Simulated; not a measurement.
# C6H9NSi: results and run times by method

C6H9NSi (SMILES C=C[Si]1(N)C=CC=C1) has 17 atoms, and is taken here as neutral and with spin multiplicity 1. A run at the CCSD(T)/def2-SVP level (161 basis functions) took 92 s, on 2 threads of an Arm Neoverse V2. Every run below took under five minutes.

Neighbour distances include: Si–N 1.74 Å, Si–C 1.87 to 1.89 Å, C–C 1.34 to 1.49 Å, N–H 1.01 to 1.02 Å. Single points, computed with an electronic-structure code. Hardware for each run: 2 threads of an Arm Neoverse V2.
- PBE0 (def2-SVPD, 236 functions; also forces): 14 s; energy −577.52446 hartree, HOMO–LUMO gap 5.09 eV, dipole 0.81 D
- MP2 (def2-TZVPP, 385 functions; 12 frozen orbitals): 27 s; energy −577.21571 hartree, correlation energy −1.27816 hartree
- CCSD(T) (def2-SVP, 161 functions; 12 frozen orbitals): 92 s; energy −576.66549 hartree, correlation energy −1.15756 hartree

No ratio to PBE0/def2-SVPD is drawn for MP2/def2-TZVPP or CCSD(T)/def2-SVP, since the runs differ in settings.

Another geometry was used too. Neighbour distances include: Si–N 1.73 Å, Si–C 1.89 Å, C–C 1.32 to 1.46 Å, N–H 1.01 Å. Single point, computed with an electronic-structure code. Settings: def2-SVP (161 functions); no search from other starts. r²SCAN-D4 took 4.2 s on 2 threads of an Arm Neoverse V2. Result: energy −577.76335 hartree, HOMO–LUMO gap 3.53 eV.

The CCSD(T)/def2-SVP run was launched with `dft run input.yaml --threads 2 --pin off --max-ram 5220MiB --events-out events.jsonl --progress --plain --runs-dir runs`.

Each time is the wall time of a single run on a host shared with other jobs, which makes it rough. The times of the program are those of a development build of December 2026. Unless noted, its times include a search for a lower state from other starts. Results belong to these settings; their convergence is not shown here.
